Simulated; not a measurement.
# Timings for SnGeSiH2O: HF and r²SCAN

SnGeSiH2O (SMILES [SiH2]=[Sn]1[O+]=[Ge-]1) has 6 atoms, and is taken here as neutral and with spin multiplicity 1. A run at the r²SCAN-D4/def2-SVP level (100 basis functions) needed 6.3 s, on 1 thread of an Arm Neoverse N1. Every run below took under ten seconds.

Neighbour distances include: Sn–Ge 2.87 Å, Sn–Si 2.44 Å, Sn–O 2.42 Å, Ge–O 1.63 Å. Single points, run with an electronic-structure code. Each one ran with 1 thread of an Arm Neoverse N1.
- r²SCAN-D4 (def2-SVP, 100 functions; no search from other starts; core potential): 6.3 s; energy −2656.80343 hartree, HOMO–LUMO gap 1.77 eV
- HF (STO-3G, 61 functions): 3.6 s; energy −8375.53461 hartree

No cost ratio is given, since the runs differ in settings.

The r²SCAN-D4/def2-SVP run was launched with `dft run input.yaml --threads 1 --pin off --max-ram 2610MiB --events-out events.jsonl --progress --plain --runs-dir runs`.

Times are wall-clock times, each measured once on a shared host, where other jobs can slow it. The times of the program are those of a development build of December 2026. Unless noted, its times include a search for a lower state from other starts. Results belong to these settings; their convergence is not shown here.
